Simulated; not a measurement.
What PBE and CCSD(T) cost for CH5BOSi

CH5BOSi has 9 atoms, and is taken here as neutral and with spin multiplicity 1. A run at the CCSD(T)/def2-TZVPP level (205 basis functions) needed 74 s, on 2 threads of an Arm Neoverse V2.

Neighbour distances include: Si–O 1.64 Å, B–Si 1.84 Å, C–O 1.41 Å, Si–H 1.47 Å. Single points, computed with an electronic-structure code. Settings: def2-TZVPP (205 functions). Each run used 2 threads of an Arm Neoverse V2.

Method     Energy (hartree)  Correlation energy (hartree)  HOMO–LUMO gap (eV)  Wall time  Notes
PBE-D4     −430.32002        –                             –                   2.7 s
r²SCAN-D4  −430.53769        –                             –                   5.5 s
B3LYP-D4   −430.68831        –                             –                   2.9 s
PBE0-D4    −430.35810        –                             2.55                2.8 s
ωB97M-V    −430.56199        –                             –                   14 s
CCSD(T)    −429.91287        −0.68167                      –                   74 s       8 frozen orbitals

With matching settings and hardware, r²SCAN-D4 took about 2.0 times as long as PBE-D4, ωB97M-V about 5.2 times and CCSD(T) about 27 times.

The CCSD(T) run was launched with:
    dft run in.yaml --threads 2 --pin off --events-out ev --progress --plain --max-ram 4352MiB

Times are wall-clock times, each measured once on a host shared with other jobs, which makes it rough. The program was a development build of December 2026, and later builds may differ in speed. Unless noted, its times include a search for a lower state from other starts. The results hold for the settings shown, and need not be converged.
